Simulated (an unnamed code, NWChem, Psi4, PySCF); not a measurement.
# TlCl: results and run times by method

TlCl has 2 atoms, and is taken here with a charge of +1 and with spin multiplicity 2. A run at the CCSD(T)/def2-TZVPP level (92 basis functions) needed 34 s in the unnamed code, on 1 thread of an Arm Neoverse V1.

Neighbour distances: Tl–Cl 2.48 Å. Single points, computed with the unnamed code. Settings: def2-TZVPP (92 functions); unrestricted; core potential. Each run used 1 thread of an Arm Neoverse V1.

| Method | Energy (hartree) | Correlation energy (hartree) | Wall time | Notes |
| --- | --- | --- | --- | --- |
| PBE | −632.30333 | – | 13 s |  |
| revPBE | −632.45994 | – | 13 s |  |
| r²SCAN | −632.50120 | – | 37 s |  |
| HF | −630.78844 | – | 7.2 s |  |
| B3LYP | −632.53233 | – | 15 s |  |
| HSE06 | −632.29262 | – | 15 s |  |
| PBE0 | −632.30061 | – | 13 s |  |
| PBE-QIDH | −631.98671 | – | 32 s | 9 frozen orbitals |
| MP2 | −631.29824 | −0.50980 | 9.3 s | 9 frozen orbitals |
| RPA@PBE | −631.48096 | −0.72463 | 23 s | 9 frozen orbitals |
| CCSD(T) | −631.30976 | −0.52132 | 34 s | 9 frozen orbitals |

No ratio to PBE is drawn for the higher levels, because of different settings or searches for a lower state. MP2 gives 98 % of the correlation energy of CCSD(T).

The geometry is the same as above. Single points, run with Psi4 1.11. Settings: def2-TZVPP (92 functions); unrestricted; core potential.

| Method | Energy (hartree) | Correlation energy (hartree) | Notes |
| --- | --- | --- | --- |
| revPBE | −632.45994 | – |  |
| r²SCAN | −632.50150 | – | also forces |
| HF | −630.78844 | – |  |
| HSE06 | −632.31708 | – |  |
| B2PLYP | −632.09962 | – | 9 frozen orbitals; density fitting for correlation |
| MP2 | −631.29824 | −0.50980 | 9 frozen orbitals |
| MP3 | −631.28778 | −0.49934 | 9 frozen orbitals |
| CCSD(T) | −631.30976 | −0.52132 | 9 frozen orbitals |

MP2 gives 98 % of the correlation energy of CCSD(T).

The geometry is the same as above. Single points, computed with PySCF 2.14.0. Settings: def2-TZVPP (92 functions); unrestricted; core potential.

| Method | Energy (hartree) | Correlation energy (hartree) | Notes |
| --- | --- | --- | --- |
| revPBE | −632.45994 | – |  |
| r²SCAN | −632.50122 | – |  |
| B3LYP | −632.53233 | – |  |
| B2PLYP | −632.08066 | – | 9 frozen orbitals |
| CCSD(T) | −631.30976 | −0.52132 | 9 frozen orbitals |

The geometry is the same as above. Single points, computed with NWChem 7.3.0. Settings: def2-TZVPP (92 functions); unrestricted; core potential.

| Method | Energy (hartree) | Correlation energy (hartree) | Notes |
| --- | --- | --- | --- |
| PBE | −632.27962 | – |  |
| r²SCAN | −632.47878 | – |  |
| HF | −630.78844 | – |  |
| B3LYP | −632.51126 | – |  |
| B2PLYP | −632.09962 | – | 9 frozen orbitals |
| MP2 | −631.29824 | −0.50980 | 9 frozen orbitals |

The CCSD(T) (unnamed code) run was launched with `dft run job.yaml --threads 1 --pin off --max-ram 3480MiB --events-out events.jsonl --progress --plain --runs-dir runs`.

Times are wall-clock times, each measured once on a host shared with other jobs, which makes it rough. The unnamed code was a development build of December 2026, and later builds may differ in speed. Unless noted, its times include a search for a lower state from other starts. Results belong to these settings; their convergence is not shown here.
